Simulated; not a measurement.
# The cost of calculations on C3H2BrFN2

C3H2BrFN2 (SMILES Fc1n[nH]cc1Br) has 9 atoms, and is taken here as neutral and with spin multiplicity 1. A run at the CCSD(T)/def2-SVP level (126 basis functions) took 68 s, on 2 threads of an Intel Xeon at 2.5 GHz (Skylake/Cascade Lake).

Neighbour distances include: C–Br 1.86 Å, C–F 1.32 Å, N–N 1.34 Å, C–N 1.32 to 1.36 Å. Single points, run with an electronic-structure code. Hardware for each run: 2 threads of an Intel Xeon at 2.5 GHz (Skylake/Cascade Lake).

| Method | Basis | Energy (hartree) | Correlation energy (hartree) | Wall time | Notes |
| --- | --- | --- | --- | --- | --- |
| MP2 | def2-TZVPP (262 functions) | −2896.99035 | −1.39079 | 32 s | 15 frozen orbitals |
| CCSD(T) | def2-SVP (126 functions) | −2896.08470 | −1.18112 | 68 s | 15 frozen orbitals |

No cost ratio is given, since the runs differ in settings.

Another geometry was used too. Neighbour distances include: C–Br 1.88 Å, C–F 1.32 Å, N–N 1.33 Å, C–N 1.31 to 1.35 Å. Single point, computed with an electronic-structure code. Settings: def2-SVP (126 functions); no search from other starts. r²SCAN-D4 took 5.7 s on 2 threads of an Intel Xeon at 2.5 GHz (Skylake/Cascade Lake). Result: energy −2898.26418 hartree, HOMO–LUMO gap 5.43 eV.

The CCSD(T)/def2-SVP run was launched with `dft run input.yaml --threads 2 --pin off --max-ram 5220MiB --events-out events.jsonl --progress --plain --runs-dir runs`.

Times are wall-clock times, each measured once on a shared host, where other jobs can slow it. The times of the program are those of a development build of December 2026. Unless noted, its times include a search for a lower state from other starts. Results belong to these settings; their convergence is not shown here.
